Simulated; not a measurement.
How long does r²SCAN take for YWSb3?

The system is a crystal of composition YWSb3. A relaxation of cell and atoms at the r²SCAN+rVV10 level (5 atoms, 8×8×8 k mesh) took 4.4 min, on 2 threads of an Arm Neoverse V2.

Starting cell: 5 atoms, space group I-4m2, edges of 8.237 Å, angles of 152.4°, 152.4° and 39.4°, 23.93 Å³ per atom. Relaxation of cell and atoms, computed with an electronic-structure code. Further output: fields on a grid. Settings: plane waves to 500 eV with PAW; an 8×8×8 k mesh; no spin polarisation. r²SCAN+rVV10 took 4.4 min on 2 threads of an Arm Neoverse V2. Result: relaxed volume 24.32 Å³/atom, no gap.

Starting cell: 5 atoms, space group I-4m2, edges of 7.158 Å, angles of 138.9°, 138.9° and 59.5°, 31.38 Å³ per atom. Relaxation of cell and atoms, computed with an electronic-structure code. Settings: plane waves to 420 eV with PAW; a 6×6×6 k mesh; no spin polarisation. PBEsol took 1.9 min on 2 threads of an Arm Neoverse V2. Result: relaxed volume 23.93 Å³/atom, no gap.

The r²SCAN+rVV10 run was launched with:
    dft run input.yaml --threads 2 --pin off --max-ram 2211MiB --backend cpu --events-out ev --progress --plain --runs-dir out

Each time is the wall time of a single run on a host shared with other jobs, which makes it rough. The times of the program are those of a development build of December 2026. The results hold for the settings shown, and need not be converged.
